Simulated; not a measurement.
# How long does CCSD(T) take for SiN2H?

SiN2H has 4 atoms, and is taken here as neutral and with spin multiplicity 4, which need not be its ground state. A run at the CCSD(T)/def2-QZVPP level (214 basis functions) needed 51 s, on 4 threads of an Arm Neoverse V1.

Neighbour distances: Si–N 1.70 Å, Si–H 1.48 Å. Single points, computed with an electronic-structure code. Settings: unrestricted.

| Method | Basis | Energy (hartree) | Correlation energy (hartree) | Wall time | Hardware | Notes |
| --- | --- | --- | --- | --- | --- | --- |
| PBE | cc-pVDZ (51 functions) | −399.11275 | – | 2.9 s | 1 thread, AMD EPYC 7B13 (Zen 3) |  |
| revPBE | cc-pVDZ (51 functions) | −399.30402 | – | 2.8 s | 1 thread, AMD EPYC 7B13 (Zen 3) |  |
| r²SCAN | cc-pVDZ (51 functions) | −399.30820 | – | 2.5 s | 1 thread, AMD EPYC 7B13 (Zen 3) |  |
| HF | cc-pVDZ (51 functions) | −398.28601 | – | 0.72 s | 1 thread, AMD EPYC 7B13 (Zen 3) |  |
| B3LYP | cc-pVDZ (51 functions) | −399.40459 | – | 1.5 s | 1 thread, AMD EPYC 7B13 (Zen 3) |  |
| PBE0 | cc-pVDZ (51 functions) | −399.13698 | – | 1.5 s | 1 thread, AMD EPYC 7B13 (Zen 3) |  |
| ωB97M-V | cc-pVDZ (51 functions) | −399.32799 | – | 5.5 s | 1 thread, AMD EPYC 7B13 (Zen 3) |  |
| B2PLYP | cc-pVDZ (51 functions) | −399.15440 | – | 1.4 s | 1 thread, AMD EPYC 7B13 (Zen 3) | 7 frozen orbitals |
| RPA@PBE | cc-pVDZ (51 functions) | −398.80977 | −0.59976 | 3.8 s | 1 thread, AMD EPYC 7B13 (Zen 3) | 7 frozen orbitals |
| CCSD(T) | cc-pVDZ (51 functions) | −398.64146 | −0.35545 | 5.5 s | 1 thread, AMD EPYC 7B13 (Zen 3) | 7 frozen orbitals |
| CCSD(T) | def2-TZVPP (118 functions) | −398.78111 | −0.44295 | 8.5 s | 1 × NVIDIA H100 + 2 threads, AMD EPYC 7R13 (Zen 3) | 7 frozen orbitals |
| CCSD(T) | def2-QZVPP (214 functions) | −398.82312 | −0.47146 | 51 s | 4 threads, Arm Neoverse V1 | 7 frozen orbitals |
| CCSDT(Q) | cc-pVDZ (51 functions) | −398.64632 | −0.36030 | 94 s | 1 thread, AMD EPYC 7B13 (Zen 3) | 7 frozen orbitals |

No ratio to PBE/cc-pVDZ is drawn for the higher levels, because of different hardware or settings or searches for a lower state. ⟨S²⟩ of the unrestricted determinant reaches 4.24, against 3.75 for a pure spin state. CCSDT(Q)/cc-pVDZ lies 4.86 millihartree below CCSD(T)/cc-pVDZ. The T1 diagnostic reaches 0.055, so coupled cluster is less dependable here than usual.

The CCSD(T)/def2-QZVPP run was launched with `dft run in.yaml --threads 4 --pin off --events-out ev --progress --plain --max-ram 9574MiB`.

Times are wall-clock times, each measured once on a host shared with other jobs, which makes it rough. Other jobs may have used the GPU too. The times of the program are those of a development build of December 2026. Unless noted, its times include a search for a lower state from other starts. The results hold for the settings shown, and need not be converged.
